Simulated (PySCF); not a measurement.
# The cost of calculations on C8H12O

C8H12O (SMILES CC(C)C1C=CC(=O)C1) has 21 atoms, and is taken here as neutral and with spin multiplicity 1. An NMR calculation at the PBE0/pcSseg-1 level (213 basis functions) took 91 s in PySCF, on 1 thread of an Intel Xeon at 2.5 GHz. Every run below took under five minutes.

Neighbour distances: C–O 1.21 Å, C–C 1.33 to 1.55 Å, C–H 1.08 to 1.10 Å. NMR calculation, computed with PySCF 2.14.0 (with in-house routines). Settings: pcSseg-1 (213 functions); density fitting. PBE0 took 91 s on 1 thread of an Intel Xeon at 2.5 GHz. Result: mean C shielding 99.4 ppm, mean H shielding 29.34 ppm, HOMO–LUMO gap 5.67 eV.

The geometry is the same as above. Single point, run with PySCF 2.14.0 (with in-house routines). Settings: cc-pVDZ (186 functions); density fitting; continuum solvent, cyclohexane. OLYP took 41 s on 1 thread of an Intel Xeon at 2.5 GHz. Result: energy −387.15822 hartree, HOMO–LUMO gap 3.20 eV, dipole 3.89 D.

Each time is the wall time of a single run on a shared host, where other jobs can slow it. Results belong to these settings; their convergence is not shown here.
